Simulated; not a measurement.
What HF and r²SCAN cost for GeSi3H2

GeSi3H2 (SMILES [SiH]#[Si][Si]#[GeH]) has 6 atoms, and is taken here as neutral and with spin multiplicity 1. A run at the r²SCAN-D4/def2-SVP level (96 basis functions) finished in 1.7 s, on 1 thread of an Intel Xeon 6975P-C (Granite Rapids). Every run below took under ten seconds.

Neighbour distances: Ge–Si 2.28 Å, Si–Si 2.20 Å, Ge–H 1.66 Å, Si–H 1.53 Å. Single points, computed with an electronic-structure code. Hardware for each run: 1 thread of an Intel Xeon 6975P-C (Granite Rapids).

Method     Basis                    Energy (hartree)  HOMO–LUMO gap (eV)  Wall time  Notes
r²SCAN-D4  def2-SVP (96 functions)  −2945.91349       1.52                1.7 s      no search from other starts
HF         STO-3G (47 functions)    −2909.40884       –                   0.72 s

No ratio is drawn from the two times, since the runs differ in settings.

The r²SCAN-D4/def2-SVP run was launched with:
    dft run input.yaml --threads 1 --pin off --max-ram 2610MiB --events-out events.jsonl --progress --plain --runs-dir runs

Times are wall-clock times, each measured once on a host shared with other jobs, which makes it rough. The program was a development build of December 2026, and later builds may differ in speed. Unless noted, its times include a search for a lower state from other starts. The results hold for the settings shown, and need not be converged.
